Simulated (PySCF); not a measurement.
C4H6F2O at 5 levels of theory: results, times and hardware

C4H6F2O (SMILES FC(F)C1CCO1) has 13 atoms, and is taken here as neutral and with spin multiplicity 1. An NMR calculation at the B3LYP/pcSseg-1 level (149 basis functions) needed 12 s in PySCF, on 1 thread of an Arm Neoverse V2. Every run below took under a minute.

Neighbour distances: C–F 1.35 Å, C–O 1.42 to 1.43 Å, C–C 1.51 to 1.53 Å, C–H 1.10 to 1.11 Å. NMR calculations, run with PySCF 2.14.0 (with in-house routines). Settings: pcSseg-1 (149 functions); density fitting. Each run used 1 thread of an Arm Neoverse V2.

Method     Mean C shielding (ppm)  Mean H shielding (ppm)  HOMO–LUMO gap (eV)  Wall time
B97-D      104.8                   27.19                   6.68                18 s
KT3        109.2                   27.12                   6.56                18 s
B3LYP      104.8                   27.22                   8.42                12 s
B97-2      111.5                   27.25                   8.75                12 s
CAM-B3LYP  108.6                   27.18                   11.30               16 s

At the same numerical settings on the same kind of machine, B3LYP took about 0.67 times as long as B97-D. A ratio under one can come from fewer iterations or a quieter host.

Each time is the wall time of a single run on a host shared with other jobs, which makes it rough. The results hold for the settings shown, and need not be converged.
